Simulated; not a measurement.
# Zn5Ga3N3O5: results and run times by method

The system is a periodic cell of composition Zn5Ga3N3O5. A run at the r²SCAN level (96 atoms, 1×1×1 shifted k mesh) finished in 14 s, on one NVIDIA H100 GPU and 5 threads of an AMD EPYC 7R13 (Zen 3).

Cell: 96 atoms, space group P1, edges of 9.909, 11.164 and 10.493 Å, angles of 90°, 12.09 Å³ per atom. Single point with forces, populations, fields on a grid and analysis of states, run with an electronic-structure code. Settings: plane waves to 500 eV with PAW; a 1×1×1 shifted k mesh; no spin polarisation; symmetry off. r²SCAN took 14 s on one NVIDIA H100 GPU and 5 threads of an AMD EPYC 7R13 (Zen 3). Result: gap 0.40 eV, largest force 0.329 eV/Å.

Starting cell: 96 atoms, space group P1, edges of 9.636, 11.127 and 10.407 Å, angles of 90°, 11.62 Å³ per atom. Relaxation of the atoms and part of the cell, computed with an electronic-structure code. Further output: populations. Settings: plane waves to 420 eV with PAW; a 1×1×1 shifted k mesh; no spin polarisation; symmetry off. PBEsol took 37 s on one NVIDIA H100 GPU and 5 threads of an AMD EPYC 7R13 (Zen 3). Result: relaxed volume 12.09 Å³/atom, gap 0.34 eV.

The r²SCAN run was launched with `dft run in.yaml --threads 5 --pin off --max-ram 61750MiB --runs-dir r --events-out ev --progress --plain --backend cuda --devices 0, --max-vram 37GiB`.

Each time is the wall time of a single run on a shared host, where other jobs can slow it. Other jobs may have used the GPU too. The times of the program are those of a development build of December 2026. Gaps are read on the k mesh, which can miss the band edges. The results hold for the settings shown, and need not be converged.
